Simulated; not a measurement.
# Timings for C6H17GaO: PBE, CCSD(T) and more

C6H17GaO has 25 atoms, and is taken here as neutral and with spin multiplicity 1. A run at the CCSD(T)/def2-TZVPP level needed 33 s, on one NVIDIA H100 GPU and 4 threads of an AMD EPYC 7R13 (Zen 3). Every run below took under a minute.

Neighbour distances include: Ga–O 2.21 Å, Ga–C 1.99 to 2.00 Å, C–C 1.53 Å, O–H 0.97 Å. Single points, run with an electronic-structure code. Settings: def2-TZVPP. Each one ran with one NVIDIA H100 GPU and 4 threads of an AMD EPYC 7R13 (Zen 3).

| Method | Energy (hartree) | Dipole (D) | Wall time | Notes |
| --- | --- | --- | --- | --- |
| PBE-D4 | −2238.37949 | 3.59 | 3.7 s | also forces |
| r²SCAN-D4 | −2238.88877 | 3.65 | 4.6 s | also forces |
| B3LYP-D4 | −2239.18427 | 3.66 | 3.2 s | also forces |
| PBE0-D4 | −2238.46741 | 3.66 | 3.9 s | also forces |
| ωB97M-V | −2238.80261 | 3.69 | 5.1 s | also forces |
| PBE-QIDH | −2238.07934 | – | 4.3 s |  |
| MP2 | −2236.91072 | – | 2.8 s |  |
| CCSD(T) | −2237.04842 | – | 33 s |  |

No ratio to PBE-D4 is drawn for the higher levels, because of different settings or a GPU on a shared host.

Times are wall-clock times, each measured once on a host shared with other jobs, which makes it rough. Other jobs may have used the GPU too. The program was a development build of December 2026, and later builds may differ in speed. Unless noted, its times include a search for a lower state from other starts. The results hold for the settings shown, and need not be converged.
